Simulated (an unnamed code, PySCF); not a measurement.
C2H7NO at 11 levels of theory: results, times and hardware

C2H7NO (SMILES COCN) has 11 atoms, and is taken here as neutral and with spin multiplicity 1. A run at the CCSD(T)/def2-QZVPP level (438 basis functions) took 4.9 min in the unnamed code, on one NVIDIA H100 GPU and 2 threads of an AMD EPYC 7R13 (Zen 3).

Neighbour distances: C–O 1.40 to 1.41 Å, C–N 1.43 Å, N–H 1.01 Å, C–H 1.09 to 1.11 Å. Single points, run with the unnamed code.

Method     Basis                       Energy (hartree)  Correlation energy (hartree)  HOMO–LUMO gap (eV)  Dipole (D)  Wall time  Hardware                                            Notes
PBE-D4     def2-TZVPP (222 functions)  −210.21048        –                             5.81                2.03        2.3 s      2 threads, AMD EPYC 7R13 (Zen 3)                    also forces
r²SCAN-D4  def2-TZVPP (222 functions)  −210.34477        –                             6.90                2.10        4.0 s      2 threads, AMD EPYC 7R13 (Zen 3)                    also forces
B3LYP-D4   def2-TZVPP (222 functions)  −210.48094        –                             7.57                2.17        4.1 s      2 threads, AMD EPYC 7R13 (Zen 3)                    also forces
PBE0-D4    def2-TZVPP (222 functions)  −210.22609        –                             8.16                –           2.6 s      2 threads, AMD EPYC 7R13 (Zen 3)
ωB97M-V    def2-TZVPP (222 functions)  −210.36936        –                             12.00               2.20        9.0 s      2 threads, AMD EPYC 7R13 (Zen 3)                    also forces
B2PLYP     def2-TZVPP (222 functions)  −210.29390        –                             –                   –           4.5 s      2 threads, AMD EPYC 7R13 (Zen 3)                    4 frozen orbitals
CCSD(T)    def2-TZVPP (222 functions)  −210.05433        −0.86919                      –                   –           21 s       1 × NVIDIA H100 + 2 threads, AMD EPYC 7R13 (Zen 3)  4 frozen orbitals
CCSD(T)    def2-QZVPP (438 functions)  −210.11634        −0.92074                      –                   –           4.9 min    1 × NVIDIA H100 + 2 threads, AMD EPYC 7R13 (Zen 3)  4 frozen orbitals

On like hardware and at like settings, r²SCAN-D4/def2-TZVPP took about 1.8 times as long as PBE-D4/def2-TZVPP, and ωB97M-V/def2-TZVPP about 4.0 times. No ratio to PBE-D4/def2-TZVPP is drawn for some of the others, since the runs differ in hardware or settings.

Neighbour distances: C–O 1.40 to 1.41 Å, C–N 1.43 Å, N–H 1.01 Å, C–H 1.09 to 1.11 Å. Single points with forces, computed with PySCF 2.14.0. Each one ran with 1 thread of an Intel Xeon at 2.7 GHz.

Method  Basis                    Energy (hartree)  Correlation energy (hartree)  HOMO–LUMO gap (eV)  Dipole (D)  Notes
SVWN5   def2-SVP (91 functions)  −208.47155        –                             6.03                2.16
HF      def2-SVP (91 functions)  −208.93775        –                             15.50               2.65
PBE0    def2-SVP (91 functions)  −209.97528        –                             8.59                2.29
MP2     6-31G** (91 functions)   −209.74083        −0.63879                      –                   –           4 frozen orbitals

The CCSD(T)/def2-QZVPP run was launched with:
    dft run in.yaml --threads 2 --pin off --events-out ev --progress --plain --max-ram 32768MiB --backend cuda --devices 0, --max-vram 18GiB

Each time is the wall time of a single run on a shared host, where other jobs can slow it. Other jobs may have used the GPU too. The times of the unnamed code are those of a development build of December 2026. Unless noted, its times include a search for a lower state from other starts. Results belong to these settings; their convergence is not shown here.
